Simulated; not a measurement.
# Rb3YCl6 at 2 levels of theory: results, times and hardware

The system is a crystal of composition Rb3YCl6. A relaxation of cell and atoms at the r²SCAN+rVV10 level (10 atoms, 4×4×4 k mesh) finished in 7.0 min, on 4 threads of an AMD EPYC (Zen 3). Every run below took under ten minutes.

Starting cell: 10 atoms, space group C2, edges of 7.715, 7.715 and 7.893 Å, angles of 100°, 100° and 117.6°, 39.24 Å³ per atom. Relaxation of cell and atoms, computed with an electronic-structure code. Settings: plane waves to 500 eV with PAW; a 4×4×4 k mesh; no spin polarisation. r²SCAN+rVV10 took 7.0 min on 4 threads of an AMD EPYC (Zen 3). Result: relaxed volume 37.89 Å³/atom, gap 5.85 eV.

Starting cell: 10 atoms, space group C2, edges of 7.759, 7.759 and 7.760 Å, angles of 99.7°, 99.7° and 119.8°, 38.17 Å³ per atom. Relaxation of cell and atoms, computed with an electronic-structure code. Settings: plane waves to 420 eV with PAW; a 4×4×4 k mesh; no spin polarisation. PBEsol took 2.1 min on 4 threads of an AMD EPYC (Zen 3). Result: relaxed volume 39.24 Å³/atom, gap 5.27 eV.

The r²SCAN+rVV10 run was launched with `dft run input.yaml --threads 4 --pin off --max-ram 4608MiB --backend cpu --events-out ev --progress --plain --runs-dir out`.

Times are wall-clock times, each measured once on a host shared with other jobs, which makes it rough. The program was a development build of December 2026, and later builds may differ in speed. Gaps are read on the k mesh, which can miss the band edges. Results belong to these settings; their convergence is not shown here.
